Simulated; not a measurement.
# CH6LiSbSi: results and run times by method

CH6LiSbSi has 10 atoms, and is taken here as neutral and with spin multiplicity 1. A run at the r²SCAN-D4/def2-SVP level (97 basis functions) took 2.0 s, on 2 threads of an Arm Neoverse V2. Every run below took under ten seconds.

Neighbour distances include: Si–Sb 2.55 Å, C–Sb 2.15 Å, Li–Sb 2.85 Å, Li–Si 2.62 Å. Single points, run with an electronic-structure code. Each run used 2 threads of an Arm Neoverse V2.

| Method | Basis | Energy (hartree) | Wall time | Notes |
| --- | --- | --- | --- | --- |
| r²SCAN-D4 | def2-SVP (97 functions) | −578.75942 | 2.0 s | no search from other starts; core potential |
| HF | STO-3G (52 functions) | −6585.12077 | 0.36 s |  |

No ratio is drawn from the two times, since the runs differ in settings.

The r²SCAN-D4/def2-SVP run was launched with `dft run input.yaml --threads 2 --pin off --max-ram 4350MiB --events-out events.jsonl --progress --plain --runs-dir runs`.

Each time is the wall time of a single run on a shared host, where other jobs can slow it. The program was a development build of December 2026, and later builds may differ in speed. Unless noted, its times include a search for a lower state from other starts. Results belong to these settings; their convergence is not shown here.
